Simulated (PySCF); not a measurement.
C5H11NO: results and run times by method

C5H11NO (SMILES CC(C)(C)NC=O) has 18 atoms, and is taken here as neutral and with spin multiplicity 1. An NMR calculation at the PBE0/pcSseg-2 level (406 basis functions) finished in 3.1 min in PySCF, on 2 threads of an Intel Xeon at 2.5 GHz. Every run below took under ten minutes.

Neighbour distances include: C–O 1.21 Å, C–N 1.35 to 1.47 Å, C–C 1.52 to 1.53 Å, N–H 1.01 Å. NMR calculations, run with PySCF 2.14.0 (with in-house routines). Settings: pcSseg-2 (406 functions); density fitting. Each one ran with 2 threads of an Intel Xeon at 2.5 GHz.

Method   Mean C shielding (ppm)  Mean H shielding (ppm)  HOMO–LUMO gap (eV)  Wall time  Notes
KT3      123.8                   29.35                   5.34                5.1 min
B97-2    123.7                   29.36                   7.38                4.1 min
PBE0     123.6                   29.24                   7.63                3.1 min    also field gradients
ωB97X-D  123.2                   29.35                   11.22               5.9 min

On like hardware and at like settings, B97-2 took about 0.80 times as long as KT3. A ratio under one can come from fewer iterations or a quieter host. No ratio to KT3 is drawn for PBE0 or ωB97X-D, because of different settings or possibly different loads on the hosts.

Times are wall-clock times, each measured once on a host shared with other jobs, which makes it rough. Results belong to these settings; their convergence is not shown here.
